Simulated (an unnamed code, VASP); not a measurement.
# CdO2 at 2 levels of theory: results, times and hardware

The system is a crystal of composition CdO2. A relaxation of cell and atoms at the r²SCAN+rVV10 level (6 atoms, 6×6×8 k mesh) took 30 min in VASP, with 1 MPI rank on an Intel Xeon (Emerald Rapids).

Starting cell: 6 atoms, space group P4_2/mnm, edges of 4.826, 4.826 and 3.338 Å, angles of 90°, 12.96 Å³ per atom. Relaxation of cell and atoms, computed with VASP 6.6.1. Settings: plane waves to 660 eV with PAW (Cd, O); a 6×6×8 k mesh; no spin polarisation. r²SCAN+rVV10 took 30 min with 1 MPI rank on an Intel Xeon (Emerald Rapids). Result: relaxed volume 13.11 Å³/atom, no gap.

The time of r²SCAN+rVV10 includes a first relaxation with PBE, which took 5.6 min.

Starting cell: 6 atoms, space group P4_2/mnm, edges of 4.900, 4.900 and 3.350 Å, angles of 90°, 13.41 Å³ per atom. Relaxation of cell and atoms, computed with the unnamed code. Settings: plane waves to 420 eV with PAW; a 3×3×5 k mesh; no spin polarisation; PBE. Result: relaxed volume 13.83 Å³/atom, no gap.

Each step of the r²SCAN+rVV10 run was launched with `mpirun -np 1 vasp_std > vasp.out`.

Each time is the wall time of a single run on a host shared with other jobs, which makes it rough. The results hold for the settings shown, and need not be converged.
